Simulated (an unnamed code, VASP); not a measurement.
# PBEsol and r²SCAN for NaBrF4

The system is a crystal of composition NaBrF4. A relaxation of cell and atoms at the r²SCAN+rVV10 level (6 atoms, 6×6×6 k mesh) took 7.5 min in the unnamed code, on 2 threads of an Intel Xeon at 2.5 GHz (Skylake/Cascade Lake).

Starting cell: 6 atoms, space group I-4, edges of 5.299 Å, angles of 106.8°, 106.8° and 115°, 18.96 Å³ per atom. Relaxation of cell and atoms, computed with the unnamed code. Settings: plane waves to 500 eV with PAW; a 6×6×6 k mesh; no spin polarisation. r²SCAN+rVV10 took 7.5 min on 2 threads of an Intel Xeon at 2.5 GHz (Skylake/Cascade Lake). Result: relaxed volume 15.00 Å³/atom, gap 3.82 eV.

The cell is the same as at the start above. Single point with forces, stress and fields on a grid, computed with VASP 6.6.1. Settings: plane waves to 600 eV with PAW (Br, F, Na_pv); a 6×6×6 k mesh; no spin polarisation; PBEsol. Result: gap 3.64 eV, pressure 0.0 GPa, largest force 0.054 eV/Å.

The r²SCAN+rVV10 run was launched with `dft run input.yaml --threads 2 --pin off --max-ram 2211MiB --backend cpu --events-out ev --progress --plain --runs-dir out`.

Each time is the wall time of a single run on a host shared with other jobs, which makes it rough. The times of the unnamed code are those of a development build of December 2026. Gaps are read on the k mesh, which can miss the band edges. The results hold for the settings shown, and need not be converged.
